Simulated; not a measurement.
# How long does CCSD(T) take for Ga3As2?

Ga3As2 has 5 atoms, and is taken here with a charge of +1 and with spin multiplicity 1. A run at the CCSD(T)/def2-SVP level (160 basis functions) took 67 s, on 4 threads of an Arm Neoverse V2, building on an earlier run.

Neighbour distances: As–As 2.91 Å, Ga–As 2.45 to 2.96 Å. Single points, run with an electronic-structure code. Settings: no search from other starts; started from an earlier run. Each run used 4 threads of an Arm Neoverse V2.

| Method | Basis | Energy (hartree) | Correlation energy (hartree) | HOMO–LUMO gap (eV) | Wall time | Notes |
| --- | --- | --- | --- | --- | --- | --- |
| PBE-D4 | def2-TZVP (240 functions) | −10244.63918 | – | 0.55 | 4.7 s | also forces |
| r²SCAN-D4 | def2-TZVP (240 functions) | −10246.09256 | – | 0.71 | 9.5 s |  |
| CAM-B3LYP-D4 | def2-TZVP (240 functions) | −10246.72282 | – | 3.86 | 14 s |  |
| PBE0-D4 | def2-TZVP (240 functions) | −10244.85611 | – | 1.98 | 11 s |  |
| r²SCAN0-D4 | def2-TZVP (240 functions) | −10245.97646 | – | 2.06 | 16 s |  |
| CCSD(T) | def2-SVP (160 functions) | −10237.73271 | −1.08633 | – | 67 s | 45 frozen orbitals |

No ratio to PBE-D4/def2-TZVP is drawn for the higher levels, since the runs differ in settings.

The CCSD(T)/def2-SVP run was launched with `dft run in.yaml --threads 4 --pin off --events-out ev --progress --plain --max-ram 4787MiB`.

Each time is the wall time of a single run on a shared host, where other jobs can slow it. The program was a development build of December 2026, and later builds may differ in speed. The results hold for the settings shown, and need not be converged.
